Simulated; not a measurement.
GaBSnSiH4 at 2 levels of theory: results, times and hardware

GaBSnSiH4 has 8 atoms, and is taken here as neutral and with spin multiplicity 1. A run at the r²SCAN-D4/def2-SVP level (110 basis functions) finished in 1.2 s, on 2 threads of an Intel Xeon 6975P-C (Granite Rapids). Every run below took under ten seconds.

Neighbour distances include: Ga–Sn 2.61 Å, Sn–Si 2.99 Å, B–Sn 2.61 Å, Ga–Si 2.72 Å. Single points, computed with an electronic-structure code. Each run used 2 threads of an Intel Xeon 6975P-C (Granite Rapids).

Method     Basis                     Energy (hartree)  HOMO–LUMO gap (eV)  Wall time  Notes
r²SCAN-D4  def2-SVP (110 functions)  −2455.50079       1.90                1.2 s      no search from other starts; core potential
HF         STO-3G (63 functions)     −8176.34851       –                   0.98 s

No cost ratio is given, since the runs differ in settings.

The r²SCAN-D4/def2-SVP run was launched with:
    dft run input.yaml --threads 2 --pin off --max-ram 4350MiB --events-out events.jsonl --progress --plain --runs-dir runs

Each time is the wall time of a single run on a shared host, where other jobs can slow it. The program was a development build of December 2026, and later builds may differ in speed. Unless noted, its times include a search for a lower state from other starts. The results hold for the settings shown, and need not be converged.
